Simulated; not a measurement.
# CBLiO: results and run times by method

CBLiO (SMILES [Li][B]=C=O) has 4 atoms, and is taken here as neutral and with spin multiplicity 1. A run at the CCSD(T)/def2-TZVPP level (112 basis functions) finished in 8.5 s, on 2 threads of an Arm Neoverse V1. Every run below took under a minute.

Neighbour distances: C–O 1.17 Å, B–C 1.45 Å, Li–B 2.06 Å. Single points, run with an electronic-structure code. Settings: def2-TZVPP (112 functions). Each one ran with 2 threads of an Arm Neoverse V1.

| Method | Energy (hartree) | Correlation energy (hartree) | HOMO–LUMO gap (eV) | Wall time | Notes |
| --- | --- | --- | --- | --- | --- |
| PBE-D4 | −145.44821 | – | – | 16 s |  |
| r²SCAN-D4 | −145.54968 | – | – | 41 s |  |
| B3LYP-D4 | −145.64851 | – | – | 50 s |  |
| PBE0-D4 | −145.44861 | – | 1.70 | 15 s |  |
| ωB97M-V | −145.58621 | – | – | 54 s |  |
| CCSD(T) | −145.33573 | −0.53411 | – | 8.5 s | 3 frozen orbitals |

At the same numerical settings on the same kind of machine, r²SCAN-D4 took about 2.6 times as long as PBE-D4, ωB97M-V about 3.5 times and CCSD(T) about 0.55 times. A ratio under one can come from fewer iterations or a quieter host.

The CCSD(T) run was launched with `dft run in.yaml --threads 2 --pin off --events-out ev --progress --plain --max-ram 4352MiB`.

Times are wall-clock times, each measured once on a host shared with other jobs, which makes it rough. The program was a development build of December 2026, and later builds may differ in speed. Unless noted, its times include a search for a lower state from other starts. Results belong to these settings; their convergence is not shown here.
